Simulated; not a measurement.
# Timings for CH2BOZn: HF and r²SCAN

CH2BOZn (SMILES [Zn][CH]1BO1) has 6 atoms, and is taken here as neutral and with spin multiplicity 2. A run at the r²SCAN-D4/def2-SVP level (83 basis functions) finished in 2.2 s, on 2 threads of an Arm Neoverse V2. Every run below took under ten seconds.

Neighbour distances include: Zn–C 2.11 Å, C–O 1.53 Å, B–O 1.33 Å, B–C 1.49 Å. Single points, run with an electronic-structure code. Settings: unrestricted. Each run used 2 threads of an Arm Neoverse V2.
- r²SCAN-D4 (def2-SVP, 83 functions; no search from other starts): 2.2 s; energy −1918.23665 hartree
- HF (STO-3G, 35 functions): 1.9 s; energy −1894.19422 hartree

No cost ratio is given, since the runs differ in settings. ⟨S²⟩ of the unrestricted determinant reaches 1.76, against 0.75 for a pure spin state.

The r²SCAN-D4/def2-SVP run was launched with `dft run input.yaml --threads 2 --pin off --max-ram 4350MiB --events-out events.jsonl --progress --plain --runs-dir runs`.

Each time is the wall time of a single run on a shared host, where other jobs can slow it. The times of the program are those of a development build of December 2026. Unless noted, its times include a search for a lower state from other starts. Results belong to these settings; their convergence is not shown here.
